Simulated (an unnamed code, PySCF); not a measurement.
# C3H4F2O at 10 levels of theory: results, times and hardware

C3H4F2O (SMILES FCC1OC1F) has 10 atoms, and is taken here as neutral and with spin multiplicity 1. A run at the CCSD(T)/def2-TZVPP level (242 basis functions) needed 3.8 min in the unnamed code, on 4 threads of an Arm Neoverse V1.

Neighbour distances: C–F 1.35 to 1.38 Å, C–O 1.38 to 1.44 Å, C–C 1.45 to 1.50 Å, C–H 1.09 Å. Single points, run with the unnamed code. Each one ran with 4 threads of an Arm Neoverse V1.

| Method | Basis | Energy (hartree) | Correlation energy (hartree) | HOMO–LUMO gap (eV) | Dipole (D) | Wall time | Notes |
| --- | --- | --- | --- | --- | --- | --- | --- |
| PBE-D4 | def2-TZVPP (242 functions) | −391.34251 | – | 7.16 | 1.23 | 2.4 s | also forces |
| r²SCAN-D4 | def2-TZVPP (242 functions) | −391.56546 | – | 7.95 | 1.29 | 4.7 s | also forces |
| PBE0-D4 | def2-TZVPP (242 functions) | −391.34924 | – | 9.94 | – | 2.6 s |  |
| ωB97M-V | def2-TZVPP (242 functions) | −391.63290 | – | 14.07 | 1.34 | 10 s | also forces |
| ωB97X-V | def2-TZVPP (242 functions) | −391.62868 | – | 14.53 | – | 7.0 s |  |
| B2PLYP | def2-TZVPP (242 functions) | −391.49125 | – | – | – | 5.5 s | 6 frozen orbitals |
| MP2 | def2-QZVPP (462 functions) | −391.11833 | −1.31735 | – | – | 32 s | 6 frozen orbitals |
| CCSD(T) | def2-TZVPP (242 functions) | −391.06903 | −1.28530 | – | – | 3.8 min | 6 frozen orbitals |

With matching settings and hardware, r²SCAN-D4/def2-TZVPP took about 2.0 times as long as PBE-D4/def2-TZVPP, and ωB97M-V/def2-TZVPP about 4.2 times. No ratio to PBE-D4/def2-TZVPP is drawn for the other higher levels, since the runs differ in settings.

Another geometry was used too. Neighbour distances: C–F 1.34 to 1.37 Å, C–O 1.37 to 1.43 Å, C–C 1.46 to 1.50 Å, C–H 1.10 Å. NMR calculations, run with PySCF 2.14.0 (with in-house routines). Settings: pcSseg-2 (272 functions); density fitting. Each run used 1 thread of an Arm Neoverse V2.

| Method | Mean C shielding (ppm) | Mean H shielding (ppm) | HOMO–LUMO gap (eV) |
| --- | --- | --- | --- |
| PBE | 100.4 | 26.82 | 7.14 |
| B3LYP | 102.1 | 27.09 | 9.04 |

The CCSD(T)/def2-TZVPP run was launched with `dft run in.yaml --threads 4 --pin off --events-out ev --progress --plain --max-ram 10444MiB`.

Each time is the wall time of a single run on a shared host, where other jobs can slow it. The unnamed code was a development build of December 2026, and later builds may differ in speed. Unless noted, its times include a search for a lower state from other starts. The results hold for the settings shown, and need not be converged.
